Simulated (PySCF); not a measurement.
# C3H9BBrN: results and run times by method

C3H9BBrN (SMILES CC(C)B(N)Br) has 15 atoms, and is taken here as neutral and with spin multiplicity 1. An NMR calculation at the PBE0/pcSseg-1 level (171 basis functions) finished in 27 s in PySCF, on 1 thread of an Arm Neoverse V2. Every run below took under a minute.

Neighbour distances include: B–Br 1.90 Å, C–C 1.53 to 1.54 Å, B–N 1.38 Å, B–C 1.60 Å. NMR calculations, computed with PySCF 2.14.0 (with in-house routines). Settings: density fitting. Each run used 1 thread of an Arm Neoverse V2.
- B3LYP (ANO-RCC-VDZP, 142 functions): 22 s; mean C shielding 163.3 ppm, mean H shielding 30.10 ppm, HOMO–LUMO gap 7.39 eV
- PBE0 (pcSseg-1, 171 functions; also field gradients and fields on a grid): 27 s; mean C shielding 164.5 ppm, mean H shielding 29.90 ppm, HOMO–LUMO gap 8.33 eV

No cost ratio is given, since the runs differ in settings.

Each time is the wall time of a single run on a shared host, where other jobs can slow it. Results belong to these settings; their convergence is not shown here.
